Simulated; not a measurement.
# The cost of calculations on GeH3O2F

GeH3O2F has 7 atoms, and is taken here as neutral and with spin multiplicity 1. A geometry optimisation at the PBE0/def2-SVP level (89 basis functions) finished in 24 s, on 2 threads of an AMD EPYC 7R43 (Zen 3).

Neighbour distances at the start: Ge–F 1.75 Å, Ge–O 1.80 Å, O–H 0.97 to 1.00 Å. No bond of normal length joins GeHOF and H2O, which come within 2.30 Å. Geometry optimisation, run with an electronic-structure code. Settings: def2-SVP (89 functions). PBE0 took 24 s on 2 threads of an AMD EPYC 7R43 (Zen 3). Result: energy −2328.19833 hartree, dipole 2.09 D.

Neighbour distances at the start: Ge–F 1.74 Å, Ge–O 1.78 Å, O–H 0.95 to 0.97 Å. No bond of normal length joins GeHOF and H2O, which come within 2.20 Å. Geometry optimisation, run with an electronic-structure code. Settings: def2-SVP (89 functions). HF took 28 s on 1 thread of an AMD EPYC 7R43 (Zen 3). Result: energy −2325.88310 hartree, dipole 2.44 D.

The PBE0 run was launched with `dft run input.yaml --threads 2 --pin off --max-ram 3072MiB --backend cpu --events-out ev --progress --plain --runs-dir out`.

Each time is the wall time of a single run on a host shared with other jobs, which makes it rough. The program was a development build of December 2026, and later builds may differ in speed. Unless noted, its times include a search for a lower state from other starts. Results belong to these settings; their convergence is not shown here.
